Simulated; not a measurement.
# C6H10: results and run times by method

C6H10 has 16 atoms, and is taken here with a charge of +1 and with spin multiplicity 2. A run at the CCSD(T)/def2-TZVPP level (326 basis functions) finished in 21 s, on one NVIDIA H100 GPU and 2 threads of an AMD EPYC 7R13 (Zen 3).

Neighbour distances: C–C 1.49 to 1.50 Å, C–H 1.08 to 1.09 Å. Single points, computed with an electronic-structure code. Settings: unrestricted. Each one ran with one NVIDIA H100 GPU and 2 threads of an AMD EPYC 7R13 (Zen 3).

| Method | Basis | Energy (hartree) | Correlation energy (hartree) | Wall time | Notes |
| --- | --- | --- | --- | --- | --- |
| PBE-D4 | def2-TZVPP (326 functions) | −234.03659 | – | 9.0 s |  |
| r²SCAN-D4 | def2-TZVPP (326 functions) | −234.20707 | – | 8.5 s |  |
| B3LYP-D4 | def2-TZVPP (326 functions) | −234.36806 | – | 4.9 s |  |
| PBE0-D4 | def2-TZVPP (326 functions) | −234.06784 | – | 6.0 s |  |
| ωB97M-V | def2-TZVPP (326 functions) | −234.21474 | – | 8.5 s |  |
| B2PLYP | def2-TZVPP (326 functions) | −234.11610 | – | 5.5 s | 6 frozen orbitals |
| MP2 | def2-QZVPP (642 functions) | −233.78687 | −1.04955 | 13 s | 6 frozen orbitals |
| CCSD(T) | def2-TZVPP (326 functions) | −233.80929 | −1.08266 | 21 s | 6 frozen orbitals |

No ratio to PBE-D4/def2-TZVPP is drawn for the higher levels, because of different settings or searches for a lower state. A busy host probably lengthened the run of PBE-D4/def2-TZVPP.

The CCSD(T)/def2-TZVPP run was launched with `dft run in.yaml --threads 2 --pin off --events-out ev --progress --plain --max-ram 32768MiB --backend cuda --devices 0, --max-vram 18GiB`.

Times are wall-clock times, each measured once on a shared host, where other jobs can slow it. Other jobs may have used the GPU too. The times of the program are those of a development build of December 2026. Unless noted, its times include a search for a lower state from other starts. Results belong to these settings; their convergence is not shown here.
